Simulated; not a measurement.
# How long does PBE-QIDH take for C3H6S2?

C3H6S2 (SMILES CSCC=S) has 11 atoms, and is taken here as neutral and with spin multiplicity 3, which need not be its ground state. A run at the PBE-QIDH/def2-mTZVPP level (141 basis functions) finished in 9.0 s, on 4 threads of an AMD EPYC 9R45 (Zen 5).

Neighbour distances: C–S 1.61 to 1.82 Å, C–C 1.48 Å, C–H 1.09 Å. Single points with forces, computed with an electronic-structure code. Settings: unrestricted. Hardware for each run: 4 threads of an AMD EPYC 9R45 (Zen 5).
- CAM-B3LYP-D4 (cc-pVDZ, 108 functions; no search from other starts): 1.1 s; energy −914.16527 hartree, dipole 0.67 D
- PBE-QIDH (def2-mTZVPP, 141 functions; 13 frozen orbitals): 9.0 s; energy −913.59843 hartree

No cost ratio is given, since the runs differ in settings.

The PBE-QIDH/def2-mTZVPP run was launched with `dft run in.yaml --threads 4 --pin off --events-out ev --progress --plain --max-ram 10444MiB`.

Times are wall-clock times, each measured once on a host shared with other jobs, which makes it rough. The times of the program are those of a development build of December 2026. Unless noted, its times include a search for a lower state from other starts. The results hold for the settings shown, and need not be converged.
